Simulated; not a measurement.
# What PBE and full CI cost for AsH2

AsH2 has 3 atoms, and is taken here with a charge of +1 and with spin multiplicity 3, which need not be its ground state. A run at the full CI/cc-pVTZ level (71 basis functions) finished in 24 s, on one NVIDIA H100 GPU and 2 threads of an AMD EPYC 7R13 (Zen 3).

Neighbour distances: As–H 1.51 Å. The geometry need not be a minimum. Single points, run with an electronic-structure code.

| Method | Basis | Energy (hartree) | Correlation energy (hartree) | Wall time | Hardware | Notes |
| --- | --- | --- | --- | --- | --- | --- |
| LDA | cc-pVDZ (37 functions) | −2233.29668 | – | 0.82 s | 1 thread, Arm Neoverse N1 | unrestricted |
| PBE | cc-pVDZ (37 functions) | −2236.28316 | – | 1.3 s | 1 thread, Arm Neoverse N1 | unrestricted |
| r²SCAN | cc-pVDZ (37 functions) | −2236.61427 | – | 2.9 s | 1 thread, Arm Neoverse N1 | unrestricted |
| HF | cc-pVDZ (37 functions) | −2234.97091 | – | 0.64 s | 1 thread, Arm Neoverse N1 | unrestricted |
| B3LYP | cc-pVDZ (37 functions) | −2236.66682 | – | 1.6 s | 1 thread, Arm Neoverse N1 | unrestricted |
| PBE0 | cc-pVDZ (37 functions) | −2236.35275 | – | 1.7 s | 1 thread, Arm Neoverse N1 | unrestricted |
| ωB97M-V | cc-pVDZ (37 functions) | −2236.49260 | – | 6.5 s | 1 thread, Arm Neoverse N1 | unrestricted |
| B2PLYP | cc-pVDZ (37 functions) | −2236.20393 | – | 1.7 s | 1 thread, Arm Neoverse N1 | 14 frozen orbitals; unrestricted |
| MP2 | 6-31G* (39 functions) | −2234.92661 | −0.22308 | 0.42 s | 1 thread, Intel Xeon 6975P-C (Granite Rapids) | 9 frozen orbitals; unrestricted |
| RPA@PBE | cc-pVDZ (37 functions) | −2235.12248 | −0.16903 | 1.5 s | 1 thread, Arm Neoverse N1 | 14 frozen orbitals; unrestricted |
| MRCISD+Q(4,4) | cc-pVDZ (37 functions) | −2235.06899 | – | 3.9 s | 1 thread, Intel Xeon at 2.5 GHz | frozen core; restricted open-shell |
| CCSD(T) | cc-pVDZ (37 functions) | −2235.06835 | −0.09743 | 1.1 s | 1 thread, Arm Neoverse N1 | 14 frozen orbitals; unrestricted |
| CCSD(T) | cc-pVTZ (71 functions) | −2235.16342 | −0.11802 | 4.6 s | 1 thread, AMD EPYC 7R13 (Zen 3) | 14 frozen orbitals; unrestricted; also forces |
| CCSDT | STO-3G (20 functions) | −2210.19552 | −0.03746 | 2.4 s | 1 thread, Intel Xeon at 2.5 GHz | 9 frozen orbitals; unrestricted; density fitting |
| CCSDT(Q) | cc-pVDZ (37 functions) | −2235.06896 | −0.09805 | 4.5 s | 1 thread, Arm Neoverse N1 | 14 frozen orbitals; unrestricted |
| CCSDTQ | cc-pVDZ (37 functions) | −2235.06859 | −0.10038 | 23 s | 1 thread, Arm Neoverse N1 | 14 frozen orbitals; restricted open-shell |
| full CI | cc-pVDZ (37 functions) | −2235.06857 | – | 5.5 s | 1 thread, Arm Neoverse N1 | 14 frozen orbitals; restricted open-shell |
| full CI | cc-pVTZ (71 functions) | −2235.16372 | – | 24 s | 1 × NVIDIA H100 + 2 threads, AMD EPYC 7R13 (Zen 3) | 14 frozen orbitals; restricted open-shell |

No ratio to PBE/cc-pVDZ is drawn for the higher levels, because of different hardware or settings or searches for a lower state. CCSDT(Q)/cc-pVDZ lies 0.61 millihartree below CCSD(T)/cc-pVDZ.

The full CI/cc-pVTZ run was launched with `dft run in.yaml --threads 2 --pin off --events-out ev --progress --plain --max-ram 49920MiB --backend cuda --devices 0, --max-vram 37GiB`.

Each time is the wall time of a single run on a shared host, where other jobs can slow it. Other jobs may have used the GPU too. The times of the program are those of a development build of December 2026. Unless noted, its times include a search for a lower state from other starts. Results belong to these settings; their convergence is not shown here.
